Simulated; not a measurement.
# AlB2NH3: results and run times by method

AlB2NH3 (SMILES B[N]1[BH][Al]1) has 7 atoms, and is taken here as neutral and with spin multiplicity 2. A run at the CCSD(T)/def2-SVP level (75 basis functions) finished in 8.1 s, on 1 thread of an Arm Neoverse V1. Every run below took under a minute.

Neighbour distances: Al–N 2.19 Å, Al–B 2.31 Å, B–N 1.31 to 1.42 Å, B–H 1.20 to 1.22 Å. Single points, run with an electronic-structure code. Settings: unrestricted. Hardware for each run: 1 thread of an Arm Neoverse V1.

| Method | Basis | Energy (hartree) | Correlation energy (hartree) | Dipole (D) | Wall time | Notes |
| --- | --- | --- | --- | --- | --- | --- |
| PBE0 | def2-TZVPD (181 functions) | −348.46485 | – | 1.48 | 14 s | also forces |
| MP2 | def2-TZVPP (177 functions) | −347.97263 | −0.45099 | – | 8.7 s | 8 frozen orbitals |
| CCSD(T) | def2-SVP (75 functions) | −347.74708 | −0.42891 | – | 8.1 s | 8 frozen orbitals |

No ratio to PBE0/def2-TZVPD is drawn for MP2/def2-TZVPP or CCSD(T)/def2-SVP, since the runs differ in settings.

Another geometry was used too. Neighbour distances: Al–N 1.95 Å, Al–B 2.05 Å, B–N 1.37 to 1.40 Å, B–H 1.17 to 1.18 Å. Single point, run with an electronic-structure code. Settings: def2-SVP (75 functions); unrestricted; no search from other starts. r²SCAN-D4 took 4.2 s on 1 thread of an Arm Neoverse V1. Result: energy −348.41470 hartree.

The CCSD(T)/def2-SVP run was launched with `dft run input.yaml --threads 1 --pin off --max-ram 2610MiB --events-out events.jsonl --progress --plain --runs-dir runs`.

Times are wall-clock times, each measured once on a host shared with other jobs, which makes it rough. The program was a development build of December 2026, and later builds may differ in speed. Unless noted, its times include a search for a lower state from other starts. The results hold for the settings shown, and need not be converged.
